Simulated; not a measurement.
# AsI3 at 2 levels of theory: results, times and hardware

The system is a crystal of composition AsI3. A relaxation of cell and atoms at the r²SCAN level (8 atoms, 6×6×6 k mesh) took 3.9 min, on 4 threads of an Arm Neoverse V1.

Starting cell: 8 atoms, space group R-3, edges of 8.371 Å, angles of 52.3°, 42.53 Å³ per atom. Relaxations of cell and atoms, run with an electronic-structure code. Settings: a 6×6×6 k mesh; no spin polarisation.
- PBE (plane waves to 420 eV with PAW): 13 min on 1 thread of an Arm Neoverse V2; relaxed volume 44.04 Å³/atom, gap 2.21 eV
- r²SCAN (plane waves to 500 eV with PAW): 3.9 min on 4 threads of an Arm Neoverse V1; relaxed volume 42.51 Å³/atom, gap 2.44 eV

No ratio is drawn from the two times, since the runs differ in hardware and settings.

The r²SCAN run was launched with `dft run input.yaml --threads 4 --pin off --max-ram 8192MiB --backend cpu --events-out ev --progress --plain --runs-dir out`.

Times are wall-clock times, each measured once on a shared host, where other jobs can slow it. The times of the program are those of a development build of December 2026. Gaps are read on the k mesh, which can miss the band edges. The results hold for the settings shown, and need not be converged.
